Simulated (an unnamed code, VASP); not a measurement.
Cs2MgP4H8O16 at 2 levels of theory: results, times and hardware

The system is a periodic cell of composition Cs2MgP4H8O16. A run at the r²SCAN level (31 atoms, 4×3×4 k mesh) took 4.3 min in the unnamed code, on 1 thread of an Arm Neoverse V1.

Cell: 31 atoms, space group P-1, edges of 7.081, 7.529 and 8.033 Å, angles of 83.5°, 68.9° and 87.7°, 12.81 Å³ per atom. Single points with forces, stress, populations and field gradients, run with the unnamed code. Settings: a 4×3×4 k mesh; no spin polarisation. Each run used 1 thread of an Arm Neoverse V1.

Method  Basis        Gap (eV)  Pressure (GPa)  Largest force (eV/Å)  Wall time
PBE     PAW, 420 eV  5.40      0.6             0.282                 2.1 min
r²SCAN  PAW, 500 eV  6.02      −3.3            0.673                 4.3 min

No ratio is drawn from the two times, since the runs differ in settings.

The cell is the same as above. Single point with forces, stress and field gradients, run with VASP 6.6.1. Settings: plane waves to 580 eV with PAW (Cs_sv, H, Mg, O, P); a 4×3×4 k mesh; no spin polarisation; r²SCAN on one NVIDIA H100 GPU and 4 MPI ranks on an AMD EPYC 7R13 (Zen 3). Result: gap 6.00 eV, pressure −4.1 GPa, largest force 0.767 eV/Å.

The forces show that the atoms are well away from equilibrium.

The r²SCAN (unnamed code) run was launched with:
    dft run input.yaml --threads 1 --pin off --max-ram 3072MiB --backend cpu --events-out ev --progress --plain --runs-dir out

Each time is the wall time of a single run on a shared host, where other jobs can slow it. The times of the unnamed code are those of a development build of December 2026. Gaps are read on the k mesh, which can miss the band edges. The results hold for the settings shown, and need not be converged.
